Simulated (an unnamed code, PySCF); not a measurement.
# Timings for C7H5Cl: CCSD(T) and more

C7H5Cl (SMILES C#CC1=C(Cl)C=CC1) has 13 atoms, and is taken here as neutral and with spin multiplicity 1. A run at the CCSD(T)/def2-SVP level (141 basis functions) needed 56 s in the unnamed code, on 2 threads of an Arm Neoverse V2.

Neighbour distances: C–Cl 1.71 Å, C–C 1.20 to 1.50 Å, C–H 1.05 to 1.09 Å. NMR calculations, run with PySCF 2.14.0 (with in-house routines). Settings: pcSseg-1 (168 functions); density fitting.

| Method | Mean C shielding (ppm) | Mean H shielding (ppm) | HOMO–LUMO gap (eV) | Notes |
| --- | --- | --- | --- | --- |
| OLYP | 74.6 | 27.15 | 3.07 |  |
| PBE0 | 72.8 | 27.08 | 4.85 | also field gradients, a triplet excitation and fields on a grid |
| ωB97X | 75.5 | 27.25 | 9.02 | also field gradients and fields on a grid |

No ratio to OLYP is drawn for PBE0 or ωB97X, since the runs differ in hardware or settings.

Another geometry was used too. Neighbour distances: C–Cl 1.72 Å, C–C 1.23 to 1.52 Å, C–H 1.08 to 1.11 Å. Single points, run with the unnamed code. Hardware for each run: 2 threads of an Arm Neoverse V2.

| Method | Basis | Energy (hartree) | Correlation energy (hartree) | Wall time | Notes |
| --- | --- | --- | --- | --- | --- |
| MP2 | def2-TZVPP (329 functions) | −728.77217 | −1.28481 | 20 s | 12 frozen orbitals |
| CCSD(T) | def2-SVP (141 functions) | −728.17400 | −1.13918 | 56 s | 12 frozen orbitals |

No cost ratio is given, since the runs differ in settings.

Neighbour distances: C–Cl 1.71 Å, C–C 1.20 to 1.50 Å, C–H 1.05 to 1.09 Å. Single point, run with the unnamed code. Settings: def2-SVP (141 functions); no search from other starts. r²SCAN-D4 took 3.6 s on 2 threads of an Arm Neoverse V2. Result: energy −729.32140 hartree, HOMO–LUMO gap 3.30 eV.

The CCSD(T)/def2-SVP run was launched with `dft run input.yaml --threads 2 --pin off --max-ram 5220MiB --events-out events.jsonl --progress --plain --runs-dir runs`.

Times are wall-clock times, each measured once on a shared host, where other jobs can slow it. The times of the unnamed code are those of a development build of December 2026. Unless noted, its times include a search for a lower state from other starts. The results hold for the settings shown, and need not be converged.
